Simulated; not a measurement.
# Mg8F16 at 3 levels of theory: results, times and hardware

The system is a slab of composition Mg8F16. A run at the HSE06 level (24 atoms, 4×4×1 k mesh) took 79 s, on 8 threads of an Intel Xeon Platinum 8259CL (Cascade Lake).

Cell: 24 atoms, edges of 4.697, 4.697 and 24.841 Å, angles of 90°. Single points, run with an electronic-structure code. Settings: plane waves to 420 eV with PAW (an earlier set); no spin polarisation. Each run used 8 threads of an Intel Xeon Platinum 8259CL (Cascade Lake).

| Method | k mesh | Gap (eV) | Wall time | Notes |
| --- | --- | --- | --- | --- |
| PBE | 10×10×1 | 6.04 | 29 s | also forces and fields on a grid |
| HSE06 | 4×4×1 | 8.10 | 79 s |  |

No cost ratio is given, since the runs differ in settings.

Another structure of this composition, at the start: 24 atoms, edges of 4.610, 4.610 and 24.641 Å, angles of 90°. Relaxation of the atoms, run with an electronic-structure code. Settings: plane waves to 500 eV with PAW (an earlier set); a 5×5×1 k mesh; no spin polarisation. r²SCAN+rVV10 took 1.7 min on 4 threads of an AMD EPYC 9R45 (Zen 5). Result: gap 6.97 eV.

The HSE06 run was launched with `dft run input.yaml --threads 8 --pin off --max-ram 22528MiB --backend cpu --events-out ev --progress --plain --runs-dir out`.

Each time is the wall time of a single run on a shared host, where other jobs can slow it. The program was a development build of December 2026, and later builds may differ in speed. Gaps lie between the cell's highest filled and lowest empty level on the k mesh. Results belong to these settings; their convergence is not shown here.
